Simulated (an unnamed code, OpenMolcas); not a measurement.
How long does CCSD(T) take for CH4OSi?

CH4OSi has 7 atoms, and is taken here as neutral and with spin multiplicity 1. A run at the CCSD(T)/def2-TZVPP level (160 basis functions) needed 9.5 s in the unnamed code, on 4 threads of an Arm Neoverse V1.

Neighbour distances include: Si–O 1.66 Å, Si–C 1.80 Å, C–O 1.47 Å, Si–H 1.48 Å. Single points, run with the unnamed code. Each one ran with 4 threads of an Arm Neoverse V1.

Method     Basis                       Energy (hartree)  Correlation energy (hartree)  HOMO–LUMO gap (eV)  Wall time  Notes
BLYP-D4    def2-TZVPP (160 functions)  −405.23162        –                             –                   0.75 s
PBE-D4     def2-TZVPP (160 functions)  −404.97620        –                             –                   0.75 s
B97M-V     def2-TZVPP (160 functions)  −405.16072        –                             –                   3.3 s
r²SCAN-D4  def2-TZVPP (160 functions)  −405.16974        –                             –                   1.6 s
B3LYP-D4   def2-TZVPP (160 functions)  −405.28792        –                             –                   0.95 s
PBE0-D4    def2-TZVPP (160 functions)  −405.00675        –                             7.15                1.0 s
ωB97M-V    def2-TZVPP (160 functions)  −405.18967        –                             –                   2.9 s
PBE-QIDH   def2-TZVPP (160 functions)  −404.90126        –                             –                   1.6 s      7 frozen orbitals
MP2        def2-QZVPP (304 functions)  −404.59996        −0.56655                      –                   4.7 s      7 frozen orbitals
RPA@PBE    def2-TZVPP (160 functions)  −404.85417        −0.87662                      –                   1.5 s      7 frozen orbitals
CCSD(T)    def2-TZVPP (160 functions)  −404.59324        −0.57490                      –                   9.5 s      7 frozen orbitals

With matching settings and hardware, PBE-QIDH/def2-TZVPP took about 0.48 times as long as B97M-V/def2-TZVPP, RPA@PBE/def2-TZVPP about 0.45 times and CCSD(T)/def2-TZVPP about 2.9 times. A ratio under one can come from fewer iterations or a quieter host. No ratio to B97M-V/def2-TZVPP is drawn for B3LYP-D4/def2-TZVPP or MP2/def2-QZVPP, because of different settings or a very short run.

Another geometry was used too. Neighbour distances include: Si–O 1.64 Å, Si–C 1.84 Å, C–O 1.47 Å, Si–H 1.45 Å. Single points, run with OpenMolcas 26.06. Each run used 1 thread of an Arm Neoverse V1.

Method  Basis                    Energy (hartree)  Correlation energy (hartree)  HOMO–LUMO gap (eV)  Dipole (D)  Notes
SVWN5   3-21G (39 functions)     −400.92625        –                             5.04                1.74        also forces
HF      def2-SVP (66 functions)  −403.76455        –                             13.54               2.41        also forces
PBE0    def2-SVP (66 functions)  −404.75338        –                             7.24                1.81        also forces
MP2     cc-pVDZ (66 functions)   −404.36790        −0.42246                      –                   –           7 frozen orbitals
CCSD    6-31G (39 functions)     −404.10195        −0.29509                      –                   –           7 frozen orbitals

The CCSD(T)/def2-TZVPP run was launched with:
    dft run in.yaml --threads 4 --pin off --events-out ev --progress --plain --max-ram 9574MiB

Times are wall-clock times, each measured once on a shared host, where other jobs can slow it. The times of the unnamed code are those of a development build of December 2026. Unless noted, its times include a search for a lower state from other starts. The results hold for the settings shown, and need not be converged.
